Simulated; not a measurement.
# The cost of calculations on C3H9NOS2W

C3H9NOS2W has 17 atoms, and is taken here with a charge of +1 and with spin multiplicity 2. A run at the CCSD(T)/def2-TZVPP level (421 basis functions) needed 5.8 min, on one NVIDIA H100 GPU and 4 threads of an AMD EPYC 7R13 (Zen 3).

Neighbour distances include: W–S 2.14 Å, W–O 1.86 Å, W–N 1.92 Å, C–O 1.41 Å. Single points, computed with an electronic-structure code. Settings: unrestricted; core potential. Hardware for each run: one NVIDIA H100 GPU and 4 threads of an AMD EPYC 7R13 (Zen 3).

| Method | Basis | Energy (hartree) | Correlation energy (hartree) | Wall time | Notes |
| --- | --- | --- | --- | --- | --- |
| PBE-D4 | def2-TZVPP (421 functions) | −1112.61457 | – | 16 s |  |
| r²SCAN-D4 | def2-TZVPP (421 functions) | −1113.04546 | – | 33 s |  |
| B3LYP-D4 | def2-TZVPP (421 functions) | −1113.27577 | – | 21 s |  |
| PBE0-D4 | def2-TZVPP (421 functions) | −1112.61659 | – | 16 s |  |
| ωB97M-V | def2-TZVPP (421 functions) | −1112.91684 | – | 41 s |  |
| B2PLYP | def2-TZVPP (421 functions) | −1112.61682 | – | 32 s | 15 frozen orbitals |
| MP2 | def2-QZVPP (776 functions) | −1111.54903 | −1.93443 | 49 s | 15 frozen orbitals |
| CCSD(T) | def2-TZVPP (421 functions) | −1111.48831 | −1.90916 | 5.8 min | 15 frozen orbitals |

No ratio to PBE-D4/def2-TZVPP is drawn for the higher levels, because of different settings or searches for a lower state. ⟨S²⟩ of the unrestricted determinant reaches 1.10, against 0.75 for a pure spin state.

The CCSD(T)/def2-TZVPP run was launched with `dft run in.yaml --threads 4 --pin off --events-out ev --progress --plain --max-ram 66560MiB --backend cuda --devices 0, --max-vram 37GiB`.

Each time is the wall time of a single run on a shared host, where other jobs can slow it. Other jobs may have used the GPU too. The program was a development build of December 2026, and later builds may differ in speed. Unless noted, its times include a search for a lower state from other starts. The results hold for the settings shown, and need not be converged.
